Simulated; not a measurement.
# C4H4BrCl: results and run times by method

C4H4BrCl (SMILES CC#CC(Cl)Br) has 10 atoms, and is taken here as neutral and with spin multiplicity 1. A run at the r²SCAN-D4/def2-SVP level (126 basis functions) took 2.3 s, on 2 threads of an Intel Xeon at 2.7 GHz. Every run below took under ten seconds.

Neighbour distances: C–Br 1.98 Å, C–Cl 1.80 Å, C–C 1.20 to 1.44 Å, C–H 1.09 Å. Single points, run with an electronic-structure code. Each run used 2 threads of an Intel Xeon at 2.7 GHz.

| Method | Basis | Energy (hartree) | Wall time | Notes |
| --- | --- | --- | --- | --- |
| r²SCAN-D4 | def2-SVP (126 functions) | −3188.41332 | 2.3 s | no search from other starts |
| HF | STO-3G (51 functions) | −3151.11104 | 0.97 s |  |

No ratio is drawn from the two times, since the runs differ in settings.

The r²SCAN-D4/def2-SVP run was launched with `dft run input.yaml --threads 2 --pin off --max-ram 4350MiB --events-out events.jsonl --progress --plain --runs-dir runs`.

Times are wall-clock times, each measured once on a host shared with other jobs, which makes it rough. The times of the program are those of a development build of December 2026. Unless noted, its times include a search for a lower state from other starts. The results hold for the settings shown, and need not be converged.
